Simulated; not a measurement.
# How long does CCSD(T) take for C2H5LiSi?

C2H5LiSi has 9 atoms, and is taken here as neutral and with spin multiplicity 1. A run at the CCSD(T)/def2-TZVPP level (193 basis functions) took 45 s, on 2 threads of an Arm Neoverse V2. Every run below took under a minute.

Neighbour distances include: Li–Si 2.90 Å, C–C 1.22 Å, Li–C 1.90 Å, Si–H 1.47 to 1.51 Å. Single points, computed with an electronic-structure code. Settings: def2-TZVPP (193 functions). Each one ran with 2 threads of an Arm Neoverse V2.

| Method | Energy (hartree) | Correlation energy (hartree) | HOMO–LUMO gap (eV) | Wall time | Notes |
| --- | --- | --- | --- | --- | --- |
| PBE-D4 | −375.89602 | – | – | 2.2 s |  |
| r²SCAN-D4 | −376.09818 | – | – | 4.4 s |  |
| B3LYP-D4 | −376.23302 | – | – | 2.8 s |  |
| PBE0-D4 | −375.93732 | – | 5.41 | 3.2 s |  |
| ωB97M-V | −376.10985 | – | – | 9.5 s |  |
| CCSD(T) | −375.54723 | −0.55634 | – | 45 s | 7 frozen orbitals |

With matching settings and hardware, r²SCAN-D4 took about 1.9 times as long as PBE-D4, ωB97M-V about 4.2 times and CCSD(T) about 20 times.

The CCSD(T) run was launched with `dft run in.yaml --threads 2 --pin off --events-out ev --progress --plain --max-ram 4352MiB`.

Times are wall-clock times, each measured once on a shared host, where other jobs can slow it. The program was a development build of December 2026, and later builds may differ in speed. Unless noted, its times include a search for a lower state from other starts. Results belong to these settings; their convergence is not shown here.
